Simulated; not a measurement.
# The cost of calculations on Hf6

Hf6 has 6 atoms, and is taken here with a charge of −1 and with spin multiplicity 2. A run at the RPA@PBE/def2-TZVPD level (258 basis functions) took 49 s, on 4 threads of an Arm Neoverse V1, building on an earlier run. Every run below took under five minutes.

Neighbour distances: Hf–Hf 2.83 to 3.02 Å. Single points, run with an electronic-structure code. Settings: def2-TZVPD (258 functions); unrestricted; no search from other starts; core potential; started from an earlier run. Hardware for each run: 4 threads of an Arm Neoverse V1.

| Method | Energy (hartree) | Correlation energy (hartree) | Wall time | Notes |
| --- | --- | --- | --- | --- |
| PBE-D4 | −288.08416 | – | 23 s |  |
| r²SCAN-D4 | −287.99768 | – | 2.7 min |  |
| B3LYP-D4 | −287.93244 | – | 2.8 min |  |
| PBE0-D4 | −287.79138 | – | 80 s | also forces |
| MP2 | −286.24455 | −1.81905 | 76 s | no frozen orbitals |
| RPA@PBE | −286.95408 | −2.81115 | 49 s | no frozen orbitals |

No ratio to PBE-D4 is drawn for the higher levels, because of different settings or a start from an earlier run. The highest filled level lies above zero in at least one run, where the extra charge is then held only by the finite basis. ⟨S²⟩ of the unrestricted determinant reaches 6.35, against 0.75 for a pure spin state.

The RPA@PBE run was launched with `dft run in.yaml --threads 4 --pin off --events-out ev --progress --plain --max-ram 4787MiB`.

Each time is the wall time of a single run on a shared host, where other jobs can slow it. The times of the program are those of a development build of December 2026. Results belong to these settings; their convergence is not shown here.
